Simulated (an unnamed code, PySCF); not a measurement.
# C5H14Si at 3 levels of theory: results, times and hardware

C5H14Si (SMILES CCC(C)(C)[SiH3]) has 20 atoms, and is taken here as neutral and with spin multiplicity 1. An NMR calculation at the PBE0/pcSseg-1 level (179 basis functions) needed 25 s in PySCF, on 1 thread of an Intel Xeon Platinum 8488C (Sapphire Rapids).

Neighbour distances: Si–C 1.92 Å, C–C 1.52 to 1.54 Å, Si–H 1.46 to 1.47 Å, C–H 1.09 to 1.10 Å. NMR calculations, computed with PySCF 2.14.0 (with in-house routines). Settings: density fitting. Each run used 1 thread of an Intel Xeon Platinum 8488C (Sapphire Rapids).

| Method | Basis | Mean C shielding (ppm) | Mean H shielding (ppm) | HOMO–LUMO gap (eV) | Wall time | Notes |
| --- | --- | --- | --- | --- | --- | --- |
| OPBE | def2-SVPD (236 functions) | 169.5 | 30.09 | 6.67 | 49 s |  |
| PBE0 | pcSseg-1 (179 functions) | 159.9 | 30.01 | 8.83 | 25 s | continuum solvent, dimethylsulfoxide |

No ratio is drawn from the two times, since the runs differ in settings.

Another geometry was used too. Neighbour distances: Si–C 1.92 Å, C–C 1.53 to 1.54 Å, Si–H 1.46 Å, C–H 1.09 Å. Single point, run with the unnamed code. Settings: def2-SVP (158 functions); no search from other starts. r²SCAN-D4 result: energy −488.05650 hartree.

The r²SCAN-D4/def2-SVP run was launched with `dft run input.yaml --threads 4 --pin off --max-ram 7830MiB --events-out events.jsonl --progress --plain --runs-dir runs`.

Each time is the wall time of a single run on a host shared with other jobs, which makes it rough. Results belong to these settings; their convergence is not shown here.
